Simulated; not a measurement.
How long does CCSD(T) take for LiB2NH2?

LiB2NH2 (SMILES [Li][N]=BB) has 6 atoms, and is taken here as neutral and with spin multiplicity 1. A run at the CCSD(T)/def2-TZVPP level (140 basis functions) took 27 s, on 1 thread of an Intel Xeon at 2.5 GHz (Skylake/Cascade Lake). Every run below took under a minute.

Neighbour distances: B–N 1.27 Å, B–B 1.61 Å, Li–N 1.70 Å, B–H 1.18 Å. Single points, run with an electronic-structure code. Hardware for each run: 1 thread of an Intel Xeon at 2.5 GHz (Skylake/Cascade Lake).

Method     Basis                    Energy (hartree)  Wall time  Notes
r²SCAN-D4  def2-SVP (61 functions)  −113.00988        2.2 s      no search from other starts
HF         STO-3G (22 functions)    −110.98666        0.39 s

No ratio is drawn from the two times, since the runs differ in settings.

Another geometry was used too. Neighbour distances: B–N 1.26 Å, B–B 1.64 Å, Li–N 1.74 Å, B–H 1.19 Å. Single point, computed with an electronic-structure code. Settings: def2-TZVPP (140 functions). CCSD(T) (3 frozen orbitals) took 27 s on 1 thread of an Intel Xeon at 2.5 GHz (Skylake/Cascade Lake). Result: energy −112.95102 hartree, correlation energy −0.47710 hartree.

The CCSD(T)/def2-TZVPP run was launched with:
    dft run input.yaml --threads 1 --pin off --max-ram 2610MiB --events-out events.jsonl --progress --plain --runs-dir runs

Each time is the wall time of a single run on a shared host, where other jobs can slow it. The times of the program are those of a development build of December 2026. Unless noted, its times include a search for a lower state from other starts. The results hold for the settings shown, and need not be converged.
